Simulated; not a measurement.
# What PBE and CCSD(T) cost for MoH2O3Cl2

MoH2O3Cl2 (SMILES [O]=[Mo]([OH])([OH])([Cl])[Cl]) has 8 atoms, and is taken here as neutral and with spin multiplicity 1. A run at the CCSD(T)/def2-TZVPP level (261 basis functions) needed 9.4 min, on 4 threads of an Arm Neoverse V2. Every run below took under ten minutes.

Neighbour distances: Mo–Cl 2.27 to 2.33 Å, Mo–O 1.65 to 1.90 Å, O–H 0.96 Å. Single points, computed with an electronic-structure code. Settings: core potential. Hardware for each run: 4 threads of an Arm Neoverse V2.

| Method | Basis | Energy (hartree) | Correlation energy (hartree) | HOMO–LUMO gap (eV) | Dipole (D) | Wall time | Notes |
| --- | --- | --- | --- | --- | --- | --- | --- |
| LDA | def2-TZVPP (261 functions) | −1211.17088 | – | 2.28 | – | 2.0 s |  |
| BLYP-D4 | def2-TZVPP (261 functions) | −1215.81454 | – | 2.27 | – | 3.7 s |  |
| B97M-V | def2-TZVPP (261 functions) | −1215.53190 | – | 2.70 | – | 14 s |  |
| r²SCAN-D4 | def2-TZVPP (261 functions) | −1215.71816 | – | 2.60 | 2.66 | 8.0 s | also forces |
| HSE06-D4 | def2-TZVPP (261 functions) | −1215.24300 | – | 3.53 | – | 6.0 s |  |
| PBE0-D4 | def2-TZVPP (261 functions) | −1215.26854 | – | 4.31 | – | 5.5 s |  |
| r²SCAN0-D4 | def2-TZVPP (261 functions) | −1215.58394 | – | 4.52 | – | 10 s |  |
| PBE-QIDH | def2-TZVPP (261 functions) | −1215.00308 | – | – | – | 9.5 s | 13 frozen orbitals |
| MP2 | def2-QZVPP (452 functions) | −1214.43419 | −1.87938 | – | – | 25 s | 13 frozen orbitals |
| RPA@PBE | def2-TZVPP (261 functions) | −1214.91642 | −2.51487 | – | – | 11 s | 13 frozen orbitals |
| CCSD(T) | def2-TZVPP (261 functions) | −1214.28638 | −1.77432 | – | – | 9.4 min | 13 frozen orbitals |

On like hardware and at like settings, PBE-QIDH/def2-TZVPP took about 4.9 times as long as LDA/def2-TZVPP, RPA@PBE/def2-TZVPP about 5.6 times and CCSD(T)/def2-TZVPP about 290 times. No ratio to LDA/def2-TZVPP is drawn for r²SCAN-D4/def2-TZVPP or MP2/def2-QZVPP, since the runs differ in settings.

Another geometry was used too. Neighbour distances: Mo–Cl 2.26 to 2.39 Å, Mo–O 1.65 to 1.85 Å, O–H 0.96 Å. Single points, computed with an electronic-structure code. Settings: core potential.

| Method | Basis | Energy (hartree) | Correlation energy (hartree) | HOMO–LUMO gap (eV) | Dipole (D) | Wall time | Hardware | Notes |
| --- | --- | --- | --- | --- | --- | --- | --- | --- |
| PBE-D4 | def2-TZVPP (261 functions) | −1215.28870 | – | 2.71 | 1.82 | 5.5 s | 2 threads, AMD EPYC 7R13 (Zen 3) | also forces |
| MP2 | def2-QZVPP (452 functions) | −1214.43994 | −1.88114 | – | – | 6.0 s | 1 × NVIDIA H100 + 2 threads, AMD EPYC 7R13 (Zen 3) | 13 frozen orbitals |
| CCSD(T) | def2-TZVPP (261 functions) | −1214.29204 | −1.77572 | – | – | 10 s | 1 × NVIDIA H100 + 2 threads, AMD EPYC 7R13 (Zen 3) | 13 frozen orbitals |

No ratio to PBE-D4/def2-TZVPP is drawn for MP2/def2-QZVPP or CCSD(T)/def2-TZVPP, since the runs differ in hardware and settings.

Neighbour distances at the start: Mo–Cl 2.30 Å, Mo–O 1.65 to 1.74 Å, O–H 0.96 Å. Geometry optimisation, run with an electronic-structure code. Settings: def2-TZVP (219 functions); core potential. PBE0-D4 took 35 s on one NVIDIA H100 GPU and 2 threads of an AMD EPYC 7R13 (Zen 3). Result: energy −1215.26226 hartree, dipole 1.95 D.

The CCSD(T)/def2-TZVPP (CPU) run was launched with `dft run in.yaml --threads 4 --pin off --events-out ev --progress --plain --max-ram 11315MiB`.

Times are wall-clock times, each measured once on a shared host, where other jobs can slow it. Other jobs may have used the GPU too. The program was a development build of December 2026, and later builds may differ in speed. Unless noted, its times include a search for a lower state from other starts. The results hold for the settings shown, and need not be converged.
